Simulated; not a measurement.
# How long does r²SCAN take for C4H5Ga?

C4H5Ga has 10 atoms, and is taken here as neutral and with spin multiplicity 1. A run at the r²SCAN-D4/def2-SVP level (113 basis functions) took 1.4 s, on 2 threads of an Intel Xeon Platinum 8488C (Sapphire Rapids). Every run below took under ten seconds.

Neighbour distances: Ga–C 2.18 Å, C–C 1.20 to 1.55 Å, C–H 1.05 to 1.11 Å. Single points, computed with an electronic-structure code. Hardware for each run: 2 threads of an Intel Xeon Platinum 8488C (Sapphire Rapids).
- r²SCAN-D4 (def2-SVP, 113 functions; no search from other starts): 1.4 s; energy −2079.71939 hartree
- HF (STO-3G, 43 functions): 0.84 s; energy −2053.24395 hartree

No cost ratio is given, since the runs differ in settings.

The r²SCAN-D4/def2-SVP run was launched with `dft run input.yaml --threads 2 --pin off --max-ram 4350MiB --events-out events.jsonl --progress --plain --runs-dir runs`.

Each time is the wall time of a single run on a host shared with other jobs, which makes it rough. The program was a development build of December 2026, and later builds may differ in speed. Unless noted, its times include a search for a lower state from other starts. Results belong to these settings; their convergence is not shown here.
